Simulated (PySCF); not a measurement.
# C4H7O at 2 levels of theory: results, times and hardware

C4H7O (SMILES C=C(C)C=[OH+]) has 12 atoms, and is taken here with a charge of +1 and with spin multiplicity 1. An NMR calculation at the PBE0/pcSseg-1 level (120 basis functions) finished in 7.2 s in PySCF, on 1 thread of an Arm Neoverse V1. Every run below took under ten seconds.

Neighbour distances: C–O 1.27 Å, C–C 1.36 to 1.49 Å, O–H 0.97 Å, C–H 1.09 to 1.10 Å. NMR calculation, run with PySCF 2.14.0 (with in-house routines). Settings: pcSseg-1 (120 functions); density fitting. PBE0 took 7.2 s on 1 thread of an Arm Neoverse V1. Result: mean C shielding 39.7 ppm, mean H shielding 24.96 ppm, HOMO–LUMO gap 5.21 eV.

The geometry is the same as above. Single point, computed with PySCF 2.14.0 (with in-house routines). Settings: def2-TZVP (197 functions); density fitting. ωB97X-D3(BJ) took 7.9 s on 1 thread of an Arm Neoverse V1. Result: energy −231.73730 hartree, HOMO–LUMO gap 9.69 eV.

Each time is the wall time of a single run on a host shared with other jobs, which makes it rough. Results belong to these settings; their convergence is not shown here.
